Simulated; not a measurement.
The cost of calculations on CFNaSi

CFNaSi has 4 atoms, and is taken here as neutral and with spin multiplicity 1. A run at the r²SCAN-D4/def2-SVP level (61 basis functions) finished in 3.3 s, on 1 thread of an Intel Xeon at 2.5 GHz (Skylake/Cascade Lake). Every run below took under ten seconds.

Neighbour distances include: Na–Si 2.85 Å, Si–C 1.77 Å, Na–F 2.04 Å, Na–C 2.20 Å. Single points, computed with an electronic-structure code. Each one ran with 1 thread of an Intel Xeon at 2.5 GHz (Skylake/Cascade Lake).

Method     Basis                    Energy (hartree)  Wall time  Notes
r²SCAN-D4  def2-SVP (61 functions)  −589.21049        3.3 s      no search from other starts
HF         STO-3G (28 functions)    −580.69150        0.67 s

No ratio is drawn from the two times, since the runs differ in settings.

The r²SCAN-D4/def2-SVP run was launched with:
    dft run input.yaml --threads 1 --pin off --max-ram 2610MiB --events-out events.jsonl --progress --plain --runs-dir runs

Each time is the wall time of a single run on a shared host, where other jobs can slow it. The times of the program are those of a development build of December 2026. Unless noted, its times include a search for a lower state from other starts. The results hold for the settings shown, and need not be converged.
